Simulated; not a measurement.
# Timings for C3H6GeN2: r²SCAN, CCSD(T) and more

C3H6GeN2 (SMILES [GeH3][n]1cccn1) has 12 atoms, and is taken here as neutral and with spin multiplicity 1. A run at the CCSD(T)/def2-SVP level (132 basis functions) needed 14 s, on 2 threads of an Intel Xeon 6975P-C (Granite Rapids).

Neighbour distances include: Ge–N 1.87 Å, N–N 1.34 Å, C–N 1.32 to 1.36 Å, C–C 1.38 to 1.41 Å. Single points, run with an electronic-structure code. Each one ran with 2 threads of an Intel Xeon 6975P-C (Granite Rapids).
- MP2 (def2-TZVPP, 287 functions; 14 frozen orbitals): 7.8 s; energy −2302.56024 hartree, correlation energy −1.14370 hartree
- CCSD(T) (def2-SVP, 132 functions; 14 frozen orbitals): 14 s; energy −2301.92172 hartree, correlation energy −1.02344 hartree

No ratio is drawn from the two times, since the runs differ in settings.

Another geometry was used too. Neighbour distances include: Ge–N 1.84 Å, N–N 1.34 Å, C–N 1.32 to 1.35 Å, C–C 1.37 to 1.40 Å. Single point, computed with an electronic-structure code. Settings: def2-SVP (132 functions); no search from other starts. r²SCAN-D4 took 1.5 s on 2 threads of an Intel Xeon 6975P-C (Granite Rapids). Result: energy −2303.84608 hartree, HOMO–LUMO gap 5.85 eV.

The CCSD(T)/def2-SVP run was launched with `dft run input.yaml --threads 2 --pin off --max-ram 5220MiB --events-out events.jsonl --progress --plain --runs-dir runs`.

Each time is the wall time of a single run on a host shared with other jobs, which makes it rough. The program was a development build of December 2026, and later builds may differ in speed. Unless noted, its times include a search for a lower state from other starts. The results hold for the settings shown, and need not be converged.
